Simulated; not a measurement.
# Timings for CuGeOBr: HF and r²SCAN

CuGeOBr (SMILES [Cu][O][Ge][Br]) has 4 atoms, and is taken here as neutral and with spin multiplicity 1. A run at the r²SCAN-D4/def2-SVP level (109 basis functions) took 3.6 s, on 1 thread of an Intel Xeon Platinum 8375C (Ice Lake). Every run below took under a minute.

Neighbour distances: Ge–Br 2.43 Å, Ge–O 1.69 Å, Cu–O 1.75 Å. Single points, run with an electronic-structure code. Each one ran with 1 thread of an Intel Xeon Platinum 8375C (Ice Lake).
- r²SCAN-D4 (def2-SVP, 109 functions; no search from other starts): 3.6 s; energy −6366.03686 hartree, HOMO–LUMO gap 2.11 eV
- HF (STO-3G, 59 functions): 14 s; energy −6290.68863 hartree

No ratio is drawn from the two times, since the runs differ in settings.

The r²SCAN-D4/def2-SVP run was launched with `dft run input.yaml --threads 1 --pin off --max-ram 2610MiB --events-out events.jsonl --progress --plain --runs-dir runs`.

Times are wall-clock times, each measured once on a host shared with other jobs, which makes it rough. The program was a development build of December 2026, and later builds may differ in speed. Unless noted, its times include a search for a lower state from other starts. The results hold for the settings shown, and need not be converged.
